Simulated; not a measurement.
# The cost of calculations on Be62Ga2C32

The system is a supercell of composition Be62Ga2C32. A run at the r²SCAN level (96 atoms, 1×1×1 shifted k mesh) took 4.5 s, on one NVIDIA GB200 GPU and 8 threads of an Arm Neoverse V2. Every run below took under five minutes.

Cell: 96 atoms, edges of 8.621 Å, angles of 90°, 6.67 Å³ per atom. Single point with forces, populations and analysis of states, computed with an electronic-structure code. Settings: plane waves to 500 eV with PAW; a 1×1×1 shifted k mesh; spin-polarised; symmetry off. r²SCAN took 4.5 s on one NVIDIA GB200 GPU and 8 threads of an Arm Neoverse V2. Result: gap 0.24 eV, largest force 0.102 eV/Å.

Starting cell: 96 atoms, edges of 8.621 Å, angles of 90°, 6.67 Å³ per atom. Its atoms' positions may differ from those above. Relaxation of the atoms, run with an electronic-structure code. Further output: populations and fields on a grid. Settings: plane waves to 420 eV with PAW; a 1×1×1 shifted k mesh; no spin polarisation; symmetry off. PBEsol took 59 s on 8 threads of an Arm Neoverse V2. Result: gap 0.16 eV.

The r²SCAN run was launched with `dft run in.yaml --threads 8 --pin off --max-ram 118750MiB --runs-dir r --events-out ev --progress --plain --backend cuda --devices 0, --max-vram 170GiB`.

Each time is the wall time of a single run on a shared host, where other jobs can slow it. Other jobs may have used the GPU too. The program was a development build of December 2026, and later builds may differ in speed. With spin, its times can include a search for a lower state. Gaps lie between the cell's highest filled and lowest empty level on the k mesh. The 1×1×1 mesh is coarse, and a denser one would cost more. Some runs may not have reached the lowest state. The results hold for the settings shown, and need not be converged.
